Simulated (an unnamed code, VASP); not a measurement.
# How long does r²SCAN take for K2MoMnO6?

The system is a crystal of composition K2MoMnO6. A run at the r²SCAN level (10 atoms, 7×7×7 k mesh) finished in 99 s in the unnamed code, on 1 thread of an Intel Xeon 6975P-C (Granite Rapids), building on an earlier run.

Cell: 10 atoms, space group Fm-3m, edges of 5.706 Å, angles of 60°, 13.14 Å³ per atom. Single point with forces and stress, computed with VASP 6.6.1. Settings: plane waves to 600 eV with PAW (K_sv, Mn_pv, Mo_sv, O); a 6×6×6 k mesh; no spin polarisation; PBE. Result: no gap, pressure −8.5 GPa, largest force 2.509 eV/Å.

The forces show that the atoms are well away from equilibrium.

Another cell: 10 atoms, space group Fm-3m, edges of 5.835 Å, angles of 60°, 14.05 Å³ per atom. Single point with forces, stress, bands on a path, DOS, Bader charges, populations and fields on a grid, computed with the unnamed code. Settings: plane waves to 500 eV with PAW; a 7×7×7 k mesh; no spin polarisation; started from an earlier run. r²SCAN took 99 s on 1 thread of an Intel Xeon 6975P-C (Granite Rapids). Result: no gap, pressure −19.4 GPa, largest force 1.316 eV/Å.

The forces show that the atoms are well away from equilibrium.

The r²SCAN run was launched with `dft run input.yaml --threads 1 --pin off --max-ram 2560MiB --backend cpu --events-out ev --progress --plain --runs-dir out`.

Each time is the wall time of a single run on a shared host, where other jobs can slow it. The unnamed code was a development build of December 2026, and later builds may differ in speed. The results hold for the settings shown, and need not be converged.
